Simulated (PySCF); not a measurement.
# What PBE and PBE0 cost for C8H10NP

C8H10NP (SMILES C=CC1CP1n1cccc1) has 20 atoms, and is taken here as neutral and with spin multiplicity 1. An NMR calculation at the PBE0/pcSseg-1 level (227 basis functions) finished in 46 s in PySCF, on 1 thread of an AMD EPYC 7R13 (Zen 3).

Neighbour distances include: P–N 1.76 Å, C–P 1.85 to 1.89 Å, C–N 1.38 Å, C–C 1.34 to 1.49 Å. NMR calculations, computed with PySCF 2.14.0 (with in-house routines). Settings: pcSseg-1 (227 functions); density fitting. Each run used 1 thread of an AMD EPYC 7R13 (Zen 3).
- PBE: 60 s; mean C shielding 78.9 ppm, mean H shielding 26.47 ppm, HOMO–LUMO gap 3.82 eV
- PBE0 (also field gradients and fields on a grid): 46 s; mean C shielding 81.9 ppm, mean H shielding 26.49 ppm, HOMO–LUMO gap 5.76 eV

No ratio is drawn from the two times, since the runs differ in settings.

Times are wall-clock times, each measured once on a host shared with other jobs, which makes it rough. Results belong to these settings; their convergence is not shown here.
